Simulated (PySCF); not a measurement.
# The cost of calculations on C3H5GeNSi

C3H5GeNSi (SMILES N#[C][GeH2][C]#C[SiH3]) has 11 atoms, and is taken here as neutral and with spin multiplicity 1. An NMR calculation at the B3LYP/pcSseg-1 level (158 basis functions) finished in 16 s in PySCF, on 1 thread of an Arm Neoverse V1.

Neighbour distances include: Ge–C 1.89 to 1.93 Å, Si–C 1.84 Å, C–N 1.16 Å, C–C 1.22 Å. NMR calculations, computed with PySCF 2.14.0 (with in-house routines). Settings: pcSseg-1 (158 functions); density fitting. Each one ran with 1 thread of an Arm Neoverse V1.
- KT2: 22 s; mean C shielding 80.6 ppm, mean H shielding 26.64 ppm, HOMO–LUMO gap 5.31 eV
- PBE: 22 s; mean C shielding 69.1 ppm, mean H shielding 26.67 ppm, HOMO–LUMO gap 5.37 eV
- B3LYP: 16 s; mean C shielding 65.7 ppm, mean H shielding 27.02 ppm, HOMO–LUMO gap 7.02 eV

On like hardware and at like settings, B3LYP took about 0.75 times as long as PBE. A ratio under one can come from fewer iterations or a quieter host.

Each time is the wall time of a single run on a shared host, where other jobs can slow it. Results belong to these settings; their convergence is not shown here.
